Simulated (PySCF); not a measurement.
Timings for C4H8O2: WP04, PBE0 and more

C4H8O2 (SMILES COCCC=O) has 14 atoms, and is taken here as neutral and with spin multiplicity 1. An NMR calculation at the PBE0/pcSseg-1 level (142 basis functions) took 13 s in PySCF, on 1 thread of an Arm Neoverse V1. Every run below took under a minute.

Neighbour distances: C–O 1.20 to 1.41 Å, C–C 1.50 to 1.53 Å, C–H 1.09 to 1.11 Å. NMR calculations, computed with PySCF 2.14.0 (with in-house routines). Settings: density fitting.

Method  Basis                     Mean C shielding (ppm)  Mean H shielding (ppm)  HOMO–LUMO gap (eV)  Wall time  Hardware                   Notes
PBE0    pcSseg-1 (142 functions)  89.7                    27.58                   6.60                13 s       1 thread, Arm Neoverse V1  also field gradients
WP04    6-31G-J (104 functions)   86.5                    29.06                   5.39                14 s       1 thread, Arm Neoverse N1  also field gradients
X3LYP   pcSseg-1 (142 functions)  83.8                    27.67                   6.28                18 s       1 thread, Arm Neoverse N1

No ratio to PBE0/pcSseg-1 is drawn for WP04/6-31G-J or X3LYP/pcSseg-1, since the runs differ in hardware and settings.

Each time is the wall time of a single run on a host shared with other jobs, which makes it rough. The results hold for the settings shown, and need not be converged.
